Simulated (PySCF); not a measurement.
What M06-L and ωB97X cost for C7H15O2

C7H15O2 (SMILES CCCC(C)C([O-])OC) has 24 atoms, and is taken here with a charge of −1 and with spin multiplicity 1. A run at the ωB97X-D3(BJ)/ma-def2-SVP level (237 basis functions) finished in 24 s in PySCF, on 1 thread of an Arm Neoverse V1.

Neighbour distances: C–O 1.29 to 1.53 Å, C–C 1.52 to 1.57 Å, C–H 1.10 to 1.14 Å. Single points, computed with PySCF 2.14.0 (with in-house routines). Settings: ma-def2-SVP (237 functions); density fitting. Hardware for each run: 1 thread of an Arm Neoverse V1.

Method        Energy (hartree)  HOMO–LUMO gap (eV)  Wall time
M06-L         −425.86907        2.60                73 s
ωB97X-D3(BJ)  −426.13029        7.44                24 s

No cost ratio is given, since the runs differ in settings. The highest filled level lies above zero in at least one run, where the extra charge is then held only by the finite basis.

Each time is the wall time of a single run on a host shared with other jobs, which makes it rough. The results hold for the settings shown, and need not be converged.
